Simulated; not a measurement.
# How long does CCSD(T) take for SnNH4OF?

SnNH4OF (SMILES O[NH2+][SnH-][F]) has 8 atoms, and is taken here as neutral and with spin multiplicity 1. A run at the CCSD(T)/def2-SVP level (88 basis functions) finished in 7.8 s, on 1 thread of an Intel Xeon 6975P-C (Granite Rapids). Every run below took under ten seconds.

Neighbour distances include: Sn–F 2.07 Å, Sn–N 2.49 Å, N–O 1.43 Å, Sn–H 1.83 Å. Single points, run with an electronic-structure code. Settings: core potential. Each one ran with 1 thread of an Intel Xeon 6975P-C (Granite Rapids).

| Method | Basis | Energy (hartree) | Correlation energy (hartree) | Wall time | Notes |
| --- | --- | --- | --- | --- | --- |
| MP2 | def2-TZVPP (199 functions) | −445.55055 | −1.04274 | 5.1 s | 7 frozen orbitals |
| CCSD(T) | def2-SVP (88 functions) | −444.92198 | −0.71122 | 7.8 s | 7 frozen orbitals |

No cost ratio is given, since the runs differ in settings.

Another geometry was used too. Neighbour distances include: Sn–F 2.10 Å, Sn–N 2.55 Å, N–O 1.42 Å, Sn–H 1.90 Å. Single point, computed with an electronic-structure code. Settings: def2-SVP (88 functions); no search from other starts; core potential. r²SCAN-D4 took 1.5 s on 1 thread of an Intel Xeon 6975P-C (Granite Rapids). Result: energy −446.28532 hartree, HOMO–LUMO gap 3.71 eV.

The CCSD(T)/def2-SVP run was launched with `dft run input.yaml --threads 1 --pin off --max-ram 2610MiB --events-out events.jsonl --progress --plain --runs-dir runs`.

Each time is the wall time of a single run on a shared host, where other jobs can slow it. The program was a development build of December 2026, and later builds may differ in speed. Unless noted, its times include a search for a lower state from other starts. Results belong to these settings; their convergence is not shown here.
